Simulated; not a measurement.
# ZrSiH6O4 at 2 levels of theory: results, times and hardware

ZrSiH6O4 has 12 atoms, and is taken here as neutral and with spin multiplicity 1. A run at the CCSD(T)/def2-SVP level (135 basis functions) finished in 20 s, on 2 threads of an AMD EPYC 9R45 (Zen 5). Every run below took under a minute.

Neighbour distances include: Zr–Si 2.95 Å, Zr–O 2.01 to 2.33 Å, Si–O 1.63 to 1.71 Å, Zr–H 1.86 to 1.87 Å. Single points, run with an electronic-structure code. Settings: core potential. Each one ran with 2 threads of an AMD EPYC 9R45 (Zen 5).
- MP2 (def2-TZVPP, 306 functions; 9 frozen orbitals): 5.1 s; energy −640.24129 hartree, correlation energy −1.42570 hartree
- CCSD(T) (def2-SVP, 135 functions; 9 frozen orbitals): 20 s; energy −639.44034 hartree, correlation energy −1.14695 hartree

No cost ratio is given, since the runs differ in settings.

The CCSD(T)/def2-SVP run was launched with `dft run input.yaml --threads 2 --pin off --max-ram 4350MiB --events-out events.jsonl --progress --plain --runs-dir runs`.

Each time is the wall time of a single run on a host shared with other jobs, which makes it rough. The times of the program are those of a development build of December 2026. Unless noted, its times include a search for a lower state from other starts. Results belong to these settings; their convergence is not shown here.
